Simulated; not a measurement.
LiAlGeSiH2: results and run times by method

LiAlGeSiH2 has 6 atoms, and is taken here as neutral and with spin multiplicity 1. A run at the r²SCAN-D4/def2-SVP level (87 basis functions) finished in 2.0 s, on 2 threads of an Arm Neoverse V1. Every run below took under ten seconds.

Neighbour distances include: Ge–Si 2.34 Å, Al–Si 2.48 Å, Li–Si 2.79 Å, Li–Al 2.59 Å. No bond of normal length joins LiAlGeSiH and H, which come within 2.05 Å. Single points, run with an electronic-structure code. Hardware for each run: 2 threads of an Arm Neoverse V1.

Method     Basis                    Energy (hartree)  Wall time  Notes
r²SCAN-D4  def2-SVP (87 functions)  −2617.04905       2.0 s      no search from other starts
HF         STO-3G (43 functions)    −2584.66720       0.74 s

No cost ratio is given, since the runs differ in settings.

The r²SCAN-D4/def2-SVP run was launched with:
    dft run input.yaml --threads 2 --pin off --max-ram 4350MiB --events-out events.jsonl --progress --plain --runs-dir runs

Times are wall-clock times, each measured once on a shared host, where other jobs can slow it. The program was a development build of December 2026, and later builds may differ in speed. Unless noted, its times include a search for a lower state from other starts. Results belong to these settings; their convergence is not shown here.
